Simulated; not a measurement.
# Timings for C2H5BSi: PBE, CCSD(T) and more

C2H5BSi has 9 atoms, and is taken here as neutral and with spin multiplicity 1. A run at the CCSD(T)/def2-TZVPP level (205 basis functions) took 82 s, on 2 threads of an Intel Xeon at 2.5 GHz. Every run below took under five minutes.

Neighbour distances include: Si–C 1.83 Å, C–C 1.22 Å, B–C 1.50 Å, Si–H 1.48 Å. Single points, run with an electronic-structure code. Settings: def2-TZVPP (205 functions). Each one ran with 2 threads of an Intel Xeon at 2.5 GHz.

| Method | Energy (hartree) | Correlation energy (hartree) | HOMO–LUMO gap (eV) | Wall time | Notes |
| --- | --- | --- | --- | --- | --- |
| PBE-D4 | −393.22699 | – | – | 3.9 s |  |
| r²SCAN-D4 | −393.43508 | – | – | 6.5 s |  |
| B3LYP-D4 | −393.57675 | – | – | 5.5 s |  |
| PBE0-D4 | −393.27014 | – | 5.37 | 6.0 s |  |
| ωB97M-V | −393.45382 | – | – | 13 s |  |
| CCSD(T) | −392.83798 | −0.58523 | – | 82 s | 8 frozen orbitals |

At the same numerical settings on the same kind of machine, r²SCAN-D4 took about 1.7 times as long as PBE-D4, ωB97M-V about 3.3 times and CCSD(T) about 21 times.

The CCSD(T) run was launched with `dft run in.yaml --threads 2 --pin off --events-out ev --progress --plain --max-ram 4352MiB`.

Each time is the wall time of a single run on a host shared with other jobs, which makes it rough. The program was a development build of December 2026, and later builds may differ in speed. Unless noted, its times include a search for a lower state from other starts. Results belong to these settings; their convergence is not shown here.
